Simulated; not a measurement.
Timings for C4H9Cl3Sn: r²SCAN0 and PBE-QIDH

C4H9Cl3Sn has 17 atoms, and is taken here with a charge of −1 and with spin multiplicity 2. A run at the PBE-QIDH/def2-mTZVP level (205 basis functions) finished in 32 s, on 4 threads of an AMD EPYC 7R13 (Zen 3). Every run below took under a minute.

Neighbour distances: Sn–Cl 2.32 Å, Sn–C 2.17 Å, C–C 1.52 Å, C–H 1.09 to 1.10 Å. Single points, run with an electronic-structure code. Settings: unrestricted.

Method          Basis                         Energy (hartree)  Wall time  Hardware                                            Notes
r²SCAN0-D3(BJ)  ANO-RCC-VTZP (416 functions)  −7719.34823       9.0 s      1 × NVIDIA H100 + 4 threads, AMD EPYC 7R13 (Zen 3)
PBE-QIDH        def2-mTZVP (205 functions)    −1751.69058       32 s       4 threads, AMD EPYC 7R13 (Zen 3)                    23 frozen orbitals; core potential

No cost ratio is given, since the runs differ in hardware and settings.

The PBE-QIDH/def2-mTZVP run was launched with:
    dft run in.yaml --threads 4 --pin off --events-out ev --progress --plain --max-ram 66560MiB --backend cpu

Times are wall-clock times, each measured once on a shared host, where other jobs can slow it. Other jobs may have used the GPU too. The program was a development build of December 2026, and later builds may differ in speed. Unless noted, its times include a search for a lower state from other starts. The results hold for the settings shown, and need not be converged.
